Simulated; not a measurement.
# How long does CCSD(T) take for WS2?

WS2 has 3 atoms, and is taken here with a charge of −1 and with spin multiplicity 2. A run at the CCSD(T)/def2-TZVPD level (135 basis functions) finished in 44 s, on 2 threads of an Arm Neoverse N1, building on an earlier run. Every run below took under a minute.

Neighbour distances: W–S 2.10 Å. Single points, run with an electronic-structure code. Settings: def2-TZVPD (135 functions); unrestricted; core potential. Hardware for each run: 2 threads of an Arm Neoverse N1.

| Method | Energy (hartree) | Correlation energy (hartree) | Wall time | Notes |
| --- | --- | --- | --- | --- |
| PBE-D4 | −863.30781 | – | 15 s | no search from other starts; started from an earlier run |
| r²SCAN-D4 | −863.58504 | – | 34 s | no search from other starts; started from an earlier run |
| PBE0-D4 | −863.30803 | – | 39 s |  |
| CCSD(T) | −862.30446 | −0.74972 | 44 s | 10 frozen orbitals; no search from other starts; started from an earlier run |

No ratio to PBE-D4 is drawn for r²SCAN-D4, PBE0-D4 or CCSD(T), because of different settings or a start from an earlier run. The highest filled level lies above zero in at least one run, where the extra charge is then held only by the finite basis. ⟨S²⟩ of the unrestricted determinant reaches 1.62, against 0.75 for a pure spin state.

The CCSD(T) run was launched with `dft run in.yaml --threads 2 --pin off --events-out ev --progress --plain --max-ram 4352MiB`.

Times are wall-clock times, each measured once on a shared host, where other jobs can slow it. The times of the program are those of a development build of December 2026. Unless noted, its times include a search for a lower state from other starts. The results hold for the settings shown, and need not be converged.
